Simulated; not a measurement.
Zn6Se6 at 7 levels of theory: results, times and hardware

Zn6Se6 has 12 atoms, and is taken here as neutral and with spin multiplicity 1. A run at the RPA@PBE/def2-SVP level (378 basis functions) needed 7.5 s, on one NVIDIA H100 GPU and 2 threads of an AMD EPYC 7R13 (Zen 3), building on an earlier run. Every run below took under five minutes.

Neighbour distances: Zn–Se 2.40 to 2.52 Å, Zn–Zn 2.77 Å. Single points, computed with an electronic-structure code. Settings: no search from other starts.

Method     Basis                      Energy (hartree)  Correlation energy (hartree)  HOMO–LUMO gap (eV)  Wall time  Hardware                                            Notes
PBE-D4     def2-SVP (378 functions)   −25079.26558      –                             2.68                3.7 s      1 × NVIDIA H100 + 2 threads, AMD EPYC 7R13 (Zen 3)  started from an earlier run
r²SCAN-D4  def2-TZVP (576 functions)  −25086.19367      –                             2.90                4.4 s      1 × NVIDIA H100 + 2 threads, AMD EPYC 7R13 (Zen 3)  density fitting; started from an earlier run
HF         STO-3G (216 functions)     −24785.22926      –                             6.35                4.1 min    2 threads, AMD EPYC 7R13 (Zen 3)
PBE0-D4    def2-SVP (378 functions)   −25079.89837      –                             4.43                5.5 s      1 × NVIDIA H100 + 2 threads, AMD EPYC 7R13 (Zen 3)  started from an earlier run
PBE-QIDH   def2-TZVP (576 functions)  −25079.58927      –                             –                   8.0 s      1 × NVIDIA H100 + 2 threads, AMD EPYC 7R13 (Zen 3)  108 frozen orbitals; density fitting; started from an earlier run
MP2        def2-SVP (378 functions)   −25066.45274      −3.21794                      –                   4.8 s      1 × NVIDIA H100 + 2 threads, AMD EPYC 7R13 (Zen 3)  108 frozen orbitals; started from an earlier run
RPA@PBE    def2-SVP (378 functions)   −25067.23002      −4.21658                      –                   7.5 s      1 × NVIDIA H100 + 2 threads, AMD EPYC 7R13 (Zen 3)  108 frozen orbitals; started from an earlier run

No ratio to PBE-D4/def2-SVP is drawn for the higher levels, because of different settings or a start from an earlier run.

The RPA@PBE/def2-SVP run was launched with:
    dft run in.yaml --threads 2 --pin off --events-out ev --progress --plain --max-ram 22528MiB --backend cuda --devices 0, --max-vram 18GiB

Times are wall-clock times, each measured once on a shared host, where other jobs can slow it. Other jobs may have used the GPU too. The times of the program are those of a development build of December 2026. The results hold for the settings shown, and need not be converged.
